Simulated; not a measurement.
BeGeP2 at 2 levels of theory: results, times and hardware

The system is a crystal of composition BeGeP2. A relaxation of cell and atoms at the r²SCAN+rVV10 level (8 atoms, 6×4×4 k mesh) needed 55 s, on 4 threads of an Arm Neoverse V2. Every run below took under a minute.

Starting cell: 8 atoms, space group Pmc2_1, edges of 3.651, 6.275 and 6.016 Å, angles of 90°, 17.23 Å³ per atom. Relaxation of cell and atoms, run with an electronic-structure code. Further output: fields on a grid. Settings: plane waves to 500 eV with PAW; a 6×4×4 k mesh; no spin polarisation. r²SCAN+rVV10 took 55 s on 4 threads of an Arm Neoverse V2. Result: relaxed volume 17.35 Å³/atom, gap 0.61 eV.

Starting cell: 8 atoms, space group P1, edges of 3.645, 6.271 and 6.068 Å, angles of 88.8°, 90.4° and 91.3°, 17.33 Å³ per atom. Relaxation of cell and atoms, run with an electronic-structure code. Further output: fields on a grid. Settings: plane waves to 420 eV with PAW; a 6×4×4 k mesh; no spin polarisation. PBEsol took 52 s on 4 threads of an Arm Neoverse V2. Result: relaxed volume 17.23 Å³/atom, gap 0.24 eV.

The r²SCAN+rVV10 run was launched with:
    dft run input.yaml --threads 4 --pin off --max-ram 4608MiB --backend cpu --events-out ev --progress --plain --runs-dir out

Times are wall-clock times, each measured once on a host shared with other jobs, which makes it rough. The program was a development build of December 2026, and later builds may differ in speed. Gaps are read on the k mesh, which can miss the band edges. Results belong to these settings; their convergence is not shown here.
